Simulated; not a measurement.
# How long does CCSD(T) take for C3H10Ge2?

C3H10Ge2 (SMILES [GeH3][GeH2][CH]1CC1) has 15 atoms, and is taken here as neutral and with spin multiplicity 1. A run at the CCSD(T)/def2-SVP level (156 basis functions) needed 53 s, on 4 threads of an Arm Neoverse V1.

Neighbour distances include: Ge–Ge 2.45 Å, Ge–C 1.96 Å, C–C 1.50 to 1.52 Å, Ge–H 1.55 Å. Single points, computed with an electronic-structure code. Each run used 4 threads of an Arm Neoverse V1.
- MP2 (def2-TZVPP, 329 functions; 21 frozen orbitals): 11 s; energy −4271.20300 hartree, correlation energy −1.03714 hartree
- CCSD(T) (def2-SVP, 156 functions; 21 frozen orbitals): 53 s; energy −4270.48041 hartree, correlation energy −0.96871 hartree

No ratio is drawn from the two times, since the runs differ in settings.

Another geometry was used too. Neighbour distances include: Ge–Ge 2.38 Å, Ge–C 1.96 Å, C–C 1.49 to 1.50 Å, Ge–H 1.50 to 1.51 Å. Single point, computed with an electronic-structure code. Settings: def2-SVP (156 functions); no search from other starts. r²SCAN-D4 took 2.6 s on 4 threads of an Arm Neoverse V1. Result: energy −4273.61057 hartree.

The CCSD(T)/def2-SVP run was launched with `dft run input.yaml --threads 4 --pin off --max-ram 7830MiB --events-out events.jsonl --progress --plain --runs-dir runs`.

Times are wall-clock times, each measured once on a shared host, where other jobs can slow it. The times of the program are those of a development build of December 2026. Unless noted, its times include a search for a lower state from other starts. Results belong to these settings; their convergence is not shown here.
